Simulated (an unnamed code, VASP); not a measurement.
What PBE and G₀W₀@PBE cost for ScAlN2

The system is a crystal of composition ScAlN2. A run at the G₀W₀@PBE level (4 atoms, 6×6×4 k mesh) finished in 22 min in the unnamed code, on 2 threads of an Arm Neoverse V1.

Cell: 4 atoms, space group P3m1, edges of 3.322, 3.322 and 5.167 Å, angles of 90°, 90° and 120°, 12.35 Å³ per atom. Single points, run with the unnamed code. Settings: no spin polarisation.

Method      Basis                                k mesh   Gap (eV)  Pressure (GPa)  Largest force (eV/Å)  Correlation energy (eV/atom)  Wall time  Hardware                                            Notes
PBE         PAW, 420 eV                          12×12×6  3.21      2.7             0.126                 –                             5.0 s      2 threads, Arm Neoverse V1                          also forces, stress and bands on a path
r²SCAN      PAW, 500 eV                          6×6×4    3.61      0.0             0.004                 –                             2.9 s      4 threads, Arm Neoverse N1                          also forces and stress
HSE06       PAW, 420 eV                          6×6×4    4.47      −0.6            0.091                 –                             53 s       2 threads, Arm Neoverse V2                          also forces, stress and bands on a path
PBE0        PAW, 420 eV                          6×6×4    5.19      −0.7            0.095                 –                             52 s       2 threads, Arm Neoverse V2                          also forces, stress and bands on a path
RPA@PBE     norm-conserving potentials, 1240 eV  6×6×2    –         –               –                     −10.975                       10 min     1 × NVIDIA H100 + 2 threads, AMD EPYC 7R13 (Zen 3)  response to 313 eV, extrapolated
G₀W₀@HSE06  PAW, 420 eV                          6×6×4    4.82      –               –                     –                             6.7 min    2 threads, Arm Neoverse V1                          185 empty bands; screening to 140 eV; contour deformation
G₀W₀@LDA    PAW, 420 eV                          6×6×4    4.18      –               –                     –                             4.9 min    2 threads, Arm Neoverse V1                          185 empty bands; screening to 140 eV; contour deformation
G₀W₀@PBE    PAW, 420 eV                          6×6×4    4.22      –               –                     –                             22 min     2 threads, Arm Neoverse V1                          341 empty bands; screening to 210 eV; contour deformation

No ratio to PBE is drawn for the higher levels, since the runs differ in hardware or settings. The 4.82 eV of G₀W₀@HSE06 is a quasiparticle gap; its starting point has 4.47 eV.

The cell is the same as above. Single points, run with VASP 6.6.1. Settings: a 6×6×4 k mesh; no spin polarisation.

Method    Basis                                Gap (eV)  Pressure (GPa)  Largest force (eV/Å)  Hardware                                                 Notes
PBE       PAW (Al, N, Sc_sv), 600 eV           3.20      3.0             0.129                 1 MPI rank, Intel Xeon Platinum 8481C (Sapphire Rapids)  also forces and stress
r²SCAN    PAW (Al, N, Sc_sv), 660 eV           3.60      0.7             0.108                 1 MPI rank, Intel Xeon (Emerald Rapids)                  also forces and stress
PBE0      PAW (Al, N, Sc_sv), 520 eV           5.20      −0.1            0.050                 4 MPI ranks, Intel Xeon Platinum 8259CL (Cascade Lake)   also forces, stress and fields on a grid
G₀W₀@PBE  PAW (Al_GW, N_GW, Sc_sv_GW), 500 eV  4.14      –               –                     1 MPI rank, AMD EPYC (Zen 5)                             197 bands; screening to 140 eV; PRECFOCK = Fast

The 4.14 eV of G₀W₀@PBE is a quasiparticle gap; its starting point has 3.21 eV.

Starting cell: 8 atoms, space group P3m1, edges of 3.331, 3.331 and 10.282 Å, angles of 90°, 90° and 120°, 12.35 Å³ per atom. Relaxations of cell and atoms, run with the unnamed code. Settings: a 9×9×2 k mesh; no spin polarisation.

Method  Basis                         Relaxed volume (Å³/atom)  Gap (eV)  Wall time  Hardware
PBE     PAW (an earlier set), 420 eV  12.54                     3.12      11 s       4 threads, Arm Neoverse V2
r²SCAN  PAW (an earlier set), 500 eV  12.34                     3.49      14 s       4 threads, Intel Xeon 6975P-C (Granite Rapids)

No ratio is drawn from the two times, since the runs differ in hardware and settings.

The G₀W₀@PBE (unnamed code) run was launched with:
    dft run input.yaml --threads 2 --pin off --max-ram 3686MiB --backend cpu --events-out ev --progress --plain --runs-dir out

Each time is the wall time of a single run on a shared host, where other jobs can slow it. Other jobs may have used the GPU too. The times of the unnamed code are those of a development build of December 2026. Gaps are read on the k mesh, which can miss the band edges. The results hold for the settings shown, and need not be converged.
